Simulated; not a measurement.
# What PBE and CCSD(T) cost for C3H12AlSb

C3H12AlSb has 17 atoms, and is taken here as neutral and with spin multiplicity 1. A run at the CCSD(T)/def2-SVP level (146 basis functions) took 6.0 s, on one NVIDIA H100 GPU and 2 threads of an AMD EPYC 7R13 (Zen 3), building on an earlier run. Every run below took under a minute.

Neighbour distances: Al–Sb 2.78 Å, C–Sb 2.16 Å, Al–H 1.60 Å, C–H 1.10 Å. Single points, run with an electronic-structure code. Settings: no search from other starts.

| Method | Basis | Energy (hartree) | Correlation energy (hartree) | HOMO–LUMO gap (eV) | Wall time | Hardware | Notes |
| --- | --- | --- | --- | --- | --- | --- | --- |
| PBE-D4 | def2-TZVP (252 functions) | −603.93932 | – | 5.37 | 4.1 s | 2 threads, AMD EPYC 7R13 (Zen 3) | core potential; started from an earlier run |
| r²SCAN-D4 | def2-TZVP (252 functions) | −604.24527 | – | 5.89 | 8.0 s | 2 threads, AMD EPYC 7R13 (Zen 3) | core potential; started from an earlier run |
| HF | STO-3G (63 functions) | −6609.59021 | – | 16.07 | 0.55 s | 2 threads, AMD EPYC 7R13 (Zen 3) |  |
| HSE06-D4 | def2-TZVP (252 functions) | −603.98552 | – | 6.46 | 7.0 s | 2 threads, AMD EPYC 7R13 (Zen 3) | core potential; started from an earlier run |
| PBE0-D4 | def2-TZVP (252 functions) | −604.00272 | – | 7.21 | 7.0 s | 2 threads, AMD EPYC 7R13 (Zen 3) | core potential; started from an earlier run |
| B2PLYP | def2-TZVP (252 functions) | −603.79152 | – | – | 13 s | 2 threads, AMD EPYC 7R13 (Zen 3) | 12 frozen orbitals; core potential; started from an earlier run |
| MP2 | def2-TZVP (252 functions) | −602.76658 | −0.96988 | – | 7.5 s | 2 threads, AMD EPYC 7R13 (Zen 3) | 12 frozen orbitals; core potential; started from an earlier run |
| RPA@PBE | def2-TZVP (252 functions) | −603.33027 | −1.59698 | – | 12 s | 2 threads, AMD EPYC 7R13 (Zen 3) | 12 frozen orbitals; core potential; started from an earlier run |
| CCSD(T) | def2-SVP (146 functions) | −602.31962 | −0.75121 | – | 6.0 s | 1 × NVIDIA H100 + 2 threads, AMD EPYC 7R13 (Zen 3) | 12 frozen orbitals; core potential; started from an earlier run |

No ratio to PBE-D4/def2-TZVP is drawn for the higher levels, because of different hardware or settings or a start from an earlier run.

The CCSD(T)/def2-SVP run was launched with `dft run in.yaml --threads 2 --pin off --events-out ev --progress --plain --max-ram 32768MiB --backend cuda --devices 0, --max-vram 18GiB`.

Each time is the wall time of a single run on a host shared with other jobs, which makes it rough. Other jobs may have used the GPU too. The program was a development build of December 2026, and later builds may differ in speed. Results belong to these settings; their convergence is not shown here.
